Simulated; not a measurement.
# How long does PBE0 take for C3H10B2?

C3H10B2 (SMILES CBCBC) has 15 atoms, and is taken here as neutral and with spin multiplicity 3, which need not be its ground state. A run at the PBE0/def2-SVPD level (180 basis functions) finished in 10 s, on 2 threads of an Intel Xeon Platinum 8488C (Sapphire Rapids). Every run below took under a minute.

Neighbour distances: B–C 1.57 Å, C–H 1.11 to 1.12 Å, B–H 1.22 Å. Single point, computed with an electronic-structure code. Settings: def2-SVPD (180 functions); unrestricted. PBE0 took 10 s on 2 threads of an Intel Xeon Platinum 8488C (Sapphire Rapids). Result: energy −169.51351 hartree.

Another geometry was used too. Neighbour distances: B–C 1.57 Å, C–H 1.09 Å, B–H 1.17 Å. Single point, computed with an electronic-structure code. Settings: def2-SVP (120 functions); unrestricted; no search from other starts. r²SCAN-D4 took 1.9 s on 2 threads of an Intel Xeon Platinum 8488C (Sapphire Rapids). Result: energy −169.62481 hartree.

The PBE0/def2-SVPD run was launched with `dft run input.yaml --threads 2 --pin off --max-ram 4350MiB --events-out events.jsonl --progress --plain --runs-dir runs`.

Times are wall-clock times, each measured once on a host shared with other jobs, which makes it rough. The program was a development build of December 2026, and later builds may differ in speed. Unless noted, its times include a search for a lower state from other starts. Results belong to these settings; their convergence is not shown here.
